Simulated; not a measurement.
# Timings for BeZn16Sn16P32: PBEsol and HSE06

The system is a supercell of composition BeZn16Sn16P32. A run at the HSE06 level (65 atoms, 1×1×1 shifted k mesh) took 27 s, on one NVIDIA GB200 GPU and 8 threads of an Arm Neoverse V2.

Cell: 65 atoms, edges of 11.244, 11.244 and 11.281 Å, angles of 90°, 21.94 Å³ per atom. Single point with forces, populations and analysis of states, computed with an electronic-structure code. Settings: plane waves to 420 eV with PAW; a 1×1×1 shifted k mesh; no spin polarisation; symmetry off. HSE06 took 27 s on one NVIDIA GB200 GPU and 8 threads of an Arm Neoverse V2. Result: largest force 0.398 eV/Å.

At one k point in this cell, the results of HSE06 may be off.

Starting cell: 65 atoms, edges of 11.244, 11.244 and 11.281 Å, angles of 90°, 21.94 Å³ per atom. Its atoms' positions may differ from those above. Relaxation of the atoms, computed with an electronic-structure code. Further output: populations. Settings: plane waves to 420 eV with PAW; a 1×1×1 shifted k mesh; no spin polarisation; symmetry off. PBEsol took 5.0 s on one NVIDIA GB200 GPU and 8 threads of an Arm Neoverse V2. Result: gap 0.51 eV.

The HSE06 run was launched with `dft run in.yaml --threads 8 --pin off --max-ram 118750MiB --runs-dir r --events-out ev --progress --plain --backend cuda --devices 0, --max-vram 170GiB`.

Each time is the wall time of a single run on a host shared with other jobs, which makes it rough. Other jobs may have used the GPU too. The times of the program are those of a development build of December 2026. Gaps lie between the cell's highest filled and lowest empty level on the k mesh. The results hold for the settings shown, and need not be converged.
